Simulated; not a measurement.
# The cost of calculations on BeSnSiH6S

BeSnSiH6S has 10 atoms, and is taken here as neutral and with spin multiplicity 1. A run at the r²SCAN-D4/def2-SVP level (101 basis functions) finished in 2.2 s, on 2 threads of an Arm Neoverse V1. Every run below took under ten seconds.

Neighbour distances include: Sn–Si 2.61 Å, Si–S 2.25 Å, Be–S 2.07 Å, Sn–H 1.80 Å. Single points, run with an electronic-structure code. Each one ran with 2 threads of an Arm Neoverse V1.
- r²SCAN-D4 (def2-SVP, 101 functions; no search from other starts; core potential): 2.2 s; energy −920.10935 hartree
- HF (STO-3G, 56 functions): 0.54 s; energy −6660.02439 hartree

No ratio is drawn from the two times, since the runs differ in settings.

The r²SCAN-D4/def2-SVP run was launched with `dft run input.yaml --threads 2 --pin off --max-ram 4350MiB --events-out events.jsonl --progress --plain --runs-dir runs`.

Times are wall-clock times, each measured once on a host shared with other jobs, which makes it rough. The times of the program are those of a development build of December 2026. Unless noted, its times include a search for a lower state from other starts. The results hold for the settings shown, and need not be converged.
